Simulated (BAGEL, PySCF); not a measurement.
# Timings for C2H6BP: HF and B2PLYP

C2H6BP has 10 atoms, and is taken here with a charge of +1 and with spin multiplicity 2. A run at the B2PLYP/6-311G** level (116 basis functions) finished in 2.2 min in PySCF, on 1 thread of an Arm Neoverse V1. Every run below took under five minutes.

Neighbour distances include: C–P 1.82 Å, B–P 1.95 Å, C–C 1.32 Å, P–H 1.41 Å. Single point, computed with PySCF 2.14.0. Settings: 6-311G** (116 functions); unrestricted. B2PLYP (8 frozen orbitals) took 2.2 min on 1 thread of an Arm Neoverse V1. Result: energy −445.31202 hartree.

The geometry is the same as above. Single point, run with BAGEL 1.2.2. Settings: 6-31G* (72 functions); unrestricted; density fitting with qzvpp-jkfit. HF took 4.5 s on 1 thread of an Arm Neoverse V2. Result: energy −444.15273 hartree.

The B2PLYP/6-311G** run was launched with `OMP_NUM_THREADS=1 python calc.py`.

Each time is the wall time of a single run on a host shared with other jobs, which makes it rough. Results belong to these settings; their convergence is not shown here.
